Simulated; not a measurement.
# C2H3BO: results and run times by method

C2H3BO has 7 atoms, and is taken here as neutral and with spin multiplicity 1. A run at the CCSD(T)/def2-TZVPP level (166 basis functions) finished in 24 s, on 2 threads of an Arm Neoverse V1.

Neighbour distances: C–O 1.13 Å, B–C 1.44 to 1.50 Å, C–H 1.09 Å, B–H 1.19 Å. Single points, computed with an electronic-structure code. Settings: def2-TZVPP (166 functions). Hardware for each run: 2 threads of an Arm Neoverse V1.

| Method | Energy (hartree) | Correlation energy (hartree) | HOMO–LUMO gap (eV) | Wall time | Notes |
| --- | --- | --- | --- | --- | --- |
| PBE-D4 | −177.90371 | – | – | 1.3 s |  |
| r²SCAN-D4 | −178.01910 | – | – | 2.9 s |  |
| B3LYP-D4 | −178.13466 | – | – | 1.7 s |  |
| PBE0-D4 | −177.90489 | – | 4.82 | 1.7 s |  |
| ωB97M-V | −178.04847 | – | – | 6.0 s |  |
| CCSD(T) | −177.74700 | −0.69602 | – | 24 s | 4 frozen orbitals |

On like hardware and at like settings, r²SCAN-D4 took about 2.2 times as long as PBE-D4, ωB97M-V about 4.6 times and CCSD(T) about 18 times.

The CCSD(T) run was launched with `dft run in.yaml --threads 2 --pin off --events-out ev --progress --plain --max-ram 4352MiB`.

Each time is the wall time of a single run on a shared host, where other jobs can slow it. The program was a development build of December 2026, and later builds may differ in speed. Unless noted, its times include a search for a lower state from other starts. The results hold for the settings shown, and need not be converged.
